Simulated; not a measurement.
How long does B97 take for C4H8O?

C4H8O has 13 atoms, and is taken here with a charge of −1 and with spin multiplicity 2. A run at the B97/def2-SVPD level (167 basis functions) took 34 s, on 4 threads of an Arm Neoverse V1. Every run below took under a minute.

Neighbour distances: C–O 1.36 Å, C–C 1.33 to 1.52 Å, O–H 0.96 Å, C–H 1.08 to 1.10 Å. Single points with forces, computed with an electronic-structure code. Each run used 4 threads of an Arm Neoverse V1.

Method          Basis                      Energy (hartree)  Wall time  Notes
PBE-D3(BJ)-ATM  cc-pVTZ (262 functions)    −232.14798        14 s       unrestricted
B97             def2-SVPD (167 functions)  −232.13531        34 s       restricted open-shell

No cost ratio is given, since the runs differ in settings.

The B97/def2-SVPD run was launched with:
    dft run in.yaml --threads 4 --pin off --events-out ev --progress --plain --max-ram 10444MiB

Times are wall-clock times, each measured once on a host shared with other jobs, which makes it rough. The times of the program are those of a development build of December 2026. Unless noted, its times include a search for a lower state from other starts. The results hold for the settings shown, and need not be converged.
